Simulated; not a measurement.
# C4H10GeO at 3 levels of theory: results, times and hardware

C4H10GeO (SMILES CC[CH]([GeH3])C=O) has 16 atoms, and is taken here as neutral and with spin multiplicity 1. A run at the CCSD(T)/def2-SVP level (152 basis functions) took 2.0 min, on 2 threads of an Intel Xeon at 2.5 GHz (Skylake/Cascade Lake). Every run below took under five minutes.

Neighbour distances include: Ge–C 1.99 Å, C–O 1.21 Å, C–C 1.50 to 1.53 Å, Ge–H 1.53 to 1.54 Å. Single points, computed with an electronic-structure code. Each run used 2 threads of an Intel Xeon at 2.5 GHz (Skylake/Cascade Lake).

| Method | Basis | Energy (hartree) | Correlation energy (hartree) | Wall time | Notes |
| --- | --- | --- | --- | --- | --- |
| MP2 | def2-TZVPP (343 functions) | −2308.77582 | −1.17944 | 40 s | 14 frozen orbitals |
| CCSD(T) | def2-SVP (152 functions) | −2308.14014 | −1.07063 | 2.0 min | 14 frozen orbitals |

No ratio is drawn from the two times, since the runs differ in settings.

Another geometry was used too. Neighbour distances include: Ge–C 2.00 Å, C–O 1.20 Å, C–C 1.48 to 1.53 Å, Ge–H 1.49 to 1.50 Å. Single point, computed with an electronic-structure code. Settings: def2-SVP (152 functions); no search from other starts. r²SCAN-D4 took 6.3 s on 2 threads of an Intel Xeon at 2.5 GHz (Skylake/Cascade Lake). Result: energy −2310.07285 hartree, HOMO–LUMO gap 4.53 eV.

The CCSD(T)/def2-SVP run was launched with `dft run input.yaml --threads 2 --pin off --max-ram 5220MiB --events-out events.jsonl --progress --plain --runs-dir runs`.

Each time is the wall time of a single run on a shared host, where other jobs can slow it. The program was a development build of December 2026, and later builds may differ in speed. Unless noted, its times include a search for a lower state from other starts. Results belong to these settings; their convergence is not shown here.
